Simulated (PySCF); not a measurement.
# The cost of calculations on C3F3

C3F3 (SMILES Fc1c(F)[c+]1F) has 6 atoms, and is taken here with a charge of +1 and with spin multiplicity 1. A run at the B2PLYP/pcseg-1 level (84 basis functions) needed 36 s in PySCF, on 1 thread of an Intel Xeon at 2.5 GHz (Skylake/Cascade Lake). Every run below took under five minutes.

Neighbour distances: C–F 1.26 Å, C–C 1.40 Å. Single points, computed with PySCF 2.14.0. Each one ran with 1 thread of an Intel Xeon at 2.5 GHz (Skylake/Cascade Lake).

| Method | Basis | Energy (hartree) | HOMO–LUMO gap (eV) | Wall time | Notes |
| --- | --- | --- | --- | --- | --- |
| BP86 | def2-SVP (84 functions) | −413.08550 | 6.97 | 45 s | also forces |
| TPSS | 6-311+G** (132 functions) | −413.56109 | 7.19 | 2.2 min | also forces |
| HF | def2-SVP (84 functions) | −411.14981 | 17.36 | 11 s | also forces |
| B3LYP | 6-31G* (84 functions) | −413.37847 | 9.00 | 48 s | also forces |
| PBE0 | def2-SVP (84 functions) | −412.66757 | 9.56 | 50 s | also forces |
| B2PLYP | pcseg-1 (84 functions) | −412.95494 | – | 36 s | 6 frozen orbitals |

At the same numerical settings on the same kind of machine, PBE0/def2-SVP took about 1.1 times as long as BP86/def2-SVP. No ratio to BP86/def2-SVP is drawn for TPSS/6-311+G**, B3LYP/6-31G* or B2PLYP/pcseg-1, since the runs differ in settings.

The B2PLYP/pcseg-1 run was launched with `OMP_NUM_THREADS=1 python job.py`.

Times are wall-clock times, each measured once on a host shared with other jobs, which makes it rough. Results belong to these settings; their convergence is not shown here.
